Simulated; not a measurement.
# GaGeSiH4Cl at 3 levels of theory: results, times and hardware

GaGeSiH4Cl has 8 atoms, and is taken here as neutral and with spin multiplicity 1. A run at the CCSD(T)/def2-SVP level (120 basis functions) took 14 s, on 2 threads of an Intel Xeon Platinum 8259CL (Cascade Lake). Every run below took under a minute.

Neighbour distances include: Ge–Cl 2.47 Å, Ga–Cl 2.52 Å, Ge–Si 2.49 Å, Ge–H 1.68 Å. Single points, computed with an electronic-structure code. Each one ran with 2 threads of an Intel Xeon Platinum 8259CL (Cascade Lake).
- MP2 (def2-TZVPP, 236 functions; 28 frozen orbitals): 11 s; energy −4750.21349 hartree, correlation energy −0.77726 hartree
- CCSD(T) (def2-SVP, 120 functions; 28 frozen orbitals): 14 s; energy −4749.37890 hartree, correlation energy −0.71606 hartree

No ratio is drawn from the two times, since the runs differ in settings.

Another geometry was used too. Neighbour distances include: Ge–Cl 2.45 Å, Ga–Cl 2.34 Å, Ge–Si 2.44 Å, Ge–H 1.75 Å. Single point, run with an electronic-structure code. Settings: def2-SVP (120 functions); no search from other starts. r²SCAN-D4 took 2.6 s on 2 threads of an Intel Xeon Platinum 8259CL (Cascade Lake). Result: energy −4753.17627 hartree, HOMO–LUMO gap 3.16 eV.

The CCSD(T)/def2-SVP run was launched with `dft run input.yaml --threads 2 --pin off --max-ram 4350MiB --events-out events.jsonl --progress --plain --runs-dir runs`.

Times are wall-clock times, each measured once on a shared host, where other jobs can slow it. The program was a development build of December 2026, and later builds may differ in speed. Unless noted, its times include a search for a lower state from other starts. The results hold for the settings shown, and need not be converged.
